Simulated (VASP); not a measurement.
# Timings for NaCoF3: PBE and r²SCAN

The system is a crystal of composition NaCoF3. A run at the r²SCAN+U level (5 atoms, 10×10×10 k mesh) finished in 11 min in VASP, with 1 MPI rank on an AMD EPYC 9R14 (Zen 4).

Starting cell: 5 atoms, space group Pm-3m, edges of 4.043 Å, angles of 90°, 13.21 Å³ per atom. Relaxation of cell and atoms, run with VASP 6.6.1. Further output: populations. Settings: plane waves to 600 eV with PAW (Co, F, Na_pv); a 10×10×10 k mesh; spin-polarised. PBE+U (U = 3.32 eV on Co) took 5.6 min with 1 MPI rank on an AMD EPYC 7R13 (Zen 3). Result: relaxed volume 13.02 Å³/atom, no gap, net moment 3.00 μB.

Another cell: 5 atoms, space group Pm-3m, edges of 3.985 Å, angles of 90°, 12.66 Å³ per atom. Single point with populations, run with VASP 6.6.1. Settings: plane waves to 660 eV with PAW (Co, F, Na_pv); a 10×10×10 k mesh; spin-polarised. r²SCAN+U (U = 3.32 eV on Co) took 11 min with 1 MPI rank on an AMD EPYC 9R14 (Zen 4). Result: no gap, pressure −1.7 GPa, net moment 3.00 μB.

The time of r²SCAN+U includes a first step with PBE, which took 2.9 min.

Each step of the r²SCAN+U run was launched with `mpirun -np 1 vasp_std > vasp.out`.

Each time is the wall time of a single run on a host shared with other jobs, which makes it rough. The results hold for the settings shown, and need not be converged.
